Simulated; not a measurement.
# CH2NaPSn at 3 levels of theory: results, times and hardware

CH2NaPSn has 6 atoms, and is taken here as neutral and with spin multiplicity 1. A run at the CCSD(T)/def2-TZVP level (162 basis functions) finished in 72 s, on 2 threads of an Arm Neoverse V2. Every run below took under five minutes.

Neighbour distances include: Sn–P 2.39 Å, Na–Sn 3.01 Å, Sn–C 2.52 Å, C–P 1.84 Å. Single points, computed with an electronic-structure code. Settings: core potential. Each run used 2 threads of an Arm Neoverse V2.
- PBE0 (def2-TZVPD, 189 functions; also forces): 6.6 s; energy −757.00431 hartree, HOMO–LUMO gap 2.95 eV, dipole 8.94 D
- CCSD(T) (def2-TZVP, 162 functions; 11 frozen orbitals): 72 s; energy −755.82921 hartree, correlation energy −0.86414 hartree

No cost ratio is given, since the runs differ in settings.

Another geometry was used too. Neighbour distances include: Sn–P 2.33 Å, Na–Sn 2.95 Å, Sn–C 2.41 Å, C–P 1.80 Å. Single point, run with an electronic-structure code. Settings: def2-SVP (83 functions); no search from other starts; core potential. r²SCAN-D4 took 1.9 s on 2 threads of an Arm Neoverse V2. Result: energy −757.05158 hartree.

The CCSD(T)/def2-TZVP run was launched with `dft run input.yaml --threads 2 --pin off --max-ram 4350MiB --events-out events.jsonl --progress --plain --runs-dir runs`.

Each time is the wall time of a single run on a shared host, where other jobs can slow it. The program was a development build of December 2026, and later builds may differ in speed. Unless noted, its times include a search for a lower state from other starts. Results belong to these settings; their convergence is not shown here.
